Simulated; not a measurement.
# EuP: results and run times by method

The system is a crystal of composition EuP. A run at the r²SCAN level (2 atoms, 10×10×10 k mesh) needed 8.9 s, on 2 threads of an AMD EPYC 9R45 (Zen 5).

Cell: 2 atoms, space group F-43m, edges of 4.594 Å, angles of 60°, 34.27 Å³ per atom. Single points with forces, stress and populations, run with an electronic-structure code. Settings: a 10×10×10 k mesh; spin-polarised. Each one ran with 2 threads of an AMD EPYC 9R45 (Zen 5).

| Method | Basis | Gap (eV) | Pressure (GPa) | Net moment (μB) | Wall time | Notes |
| --- | --- | --- | --- | --- | --- | --- |
| PBE | PAW, 420 eV | none | 0.0 | 6.00 | 3.4 s |  |
| r²SCAN | PAW, 500 eV | none | 0.2 | 6.00 | 8.9 s | also fields on a grid |

No cost ratio is given, since the runs differ in settings.

The r²SCAN run was launched with `dft run input.yaml --threads 2 --pin off --max-ram 2662MiB --backend cpu --events-out ev --progress --plain --runs-dir out`.

Times are wall-clock times, each measured once on a shared host, where other jobs can slow it. The times of the program are those of a development build of December 2026. With spin, its times can include a search for a lower state. Results belong to these settings; their convergence is not shown here.
